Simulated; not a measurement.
SiH4S3 at 7 levels of theory: results, times and hardware

SiH4S3 (SMILES S[SiH](S)S) has 8 atoms, and is taken here as neutral and with spin multiplicity 1. A run at the CCSD(T)/def2-QZVPP level (400 basis functions) needed 10 s, on one NVIDIA H100 GPU and 2 threads of an AMD EPYC 7R13 (Zen 3).

Neighbour distances: Si–S 2.13 Å, S–H 1.34 to 1.35 Å, Si–H 1.48 Å. Single points, computed with an electronic-structure code.

Method     Basis                       Energy (hartree)  Correlation energy (hartree)  HOMO–LUMO gap (eV)  Dipole (D)  Wall time  Hardware                                            Notes
PBE-D4     def2-TZVPP (224 functions)  −1485.96173       –                             5.13                0.94        4.1 s      2 threads, AMD EPYC 7R13 (Zen 3)                    also forces
r²SCAN-D4  def2-TZVPP (224 functions)  −1486.51498       –                             5.71                1.00        8.0 s      2 threads, AMD EPYC 7R13 (Zen 3)                    also forces
B3LYP-D4   def2-TZVPP (224 functions)  −1486.70639       –                             6.77                0.97        9.1 s      2 threads, AMD EPYC 7R13 (Zen 3)                    also forces
PBE0-D4    def2-TZVPP (224 functions)  −1486.08918       –                             7.27                –           6.0 s      2 threads, AMD EPYC 7R13 (Zen 3)
ωB97M-V    def2-TZVPP (224 functions)  −1486.52769       –                             11.33               0.98        19 s       2 threads, AMD EPYC 7R13 (Zen 3)                    also forces
B2PLYP     def2-TZVPP (224 functions)  −1486.11318       –                             –                   –           9.0 s      2 threads, AMD EPYC 7R13 (Zen 3)                    20 frozen orbitals
CCSD(T)    def2-TZVPP (224 functions)  −1484.75178       −0.75118                      –                   –           2.9 s      1 × NVIDIA H100 + 2 threads, AMD EPYC 7R13 (Zen 3)  20 frozen orbitals
CCSD(T)    def2-QZVPP (400 functions)  −1484.85025       −0.80699                      –                   –           10 s       1 × NVIDIA H100 + 2 threads, AMD EPYC 7R13 (Zen 3)  20 frozen orbitals

No ratio to PBE-D4/def2-TZVPP is drawn for the higher levels, because of different hardware or settings or possibly different loads on the hosts.

Neighbour distances at the start: Si–S 2.15 to 2.16 Å, S–H 1.32 to 1.33 Å, Si–H 1.45 Å. Geometry optimisation, computed with an electronic-structure code. Settings: def2-TZVP (172 functions). PBE0-D4 took 15 s on one NVIDIA H100 GPU and 2 threads of an AMD EPYC 7R13 (Zen 3). Result: energy −1486.08707 hartree, dipole 1.03 D.

The CCSD(T)/def2-QZVPP run was launched with:
    dft run in.yaml --threads 2 --pin off --events-out ev --progress --plain --max-ram 20480MiB --backend cuda --devices 0, --max-vram 18GiB

Each time is the wall time of a single run on a host shared with other jobs, which makes it rough. Other jobs may have used the GPU too. The program was a development build of December 2026, and later builds may differ in speed. Unless noted, its times include a search for a lower state from other starts. Results belong to these settings; their convergence is not shown here.
